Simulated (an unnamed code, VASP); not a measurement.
# Timings for NaGaI4: r²SCAN

The system is a crystal of composition NaGaI4. A relaxation of cell and atoms at the r²SCAN+rVV10 level (6 atoms, 4×6×4 k mesh) finished in 4.4 min in the unnamed code, on 2 threads of an Arm Neoverse V2.

Starting cell: 6 atoms, space group P2/m, edges of 8.902, 4.148 and 7.133 Å, angles of 90°, 124.3° and 90°, 36.26 Å³ per atom. Relaxation of cell and atoms, run with the unnamed code. Settings: plane waves to 500 eV with PAW; a 4×6×4 k mesh; no spin polarisation. r²SCAN+rVV10 took 4.4 min on 2 threads of an Arm Neoverse V2. Result: relaxed volume 35.74 Å³/atom, gap 0.89 eV.

The cell is the same as at the start above. Single point with forces, stress and fields on a grid, run with VASP 6.6.1. Settings: plane waves to 500 eV with PAW (Ga_d, I, Na_pv); a 4×6×4 k mesh; no spin polarisation; PBEsol. Result: gap 0.64 eV, pressure 0.0 GPa, largest force 0.009 eV/Å.

The r²SCAN+rVV10 run was launched with `dft run input.yaml --threads 2 --pin off --max-ram 2211MiB --backend cpu --events-out ev --progress --plain --runs-dir out`.

Each time is the wall time of a single run on a host shared with other jobs, which makes it rough. The times of the unnamed code are those of a development build of December 2026. Gaps are read on the k mesh, which can miss the band edges. The results hold for the settings shown, and need not be converged.
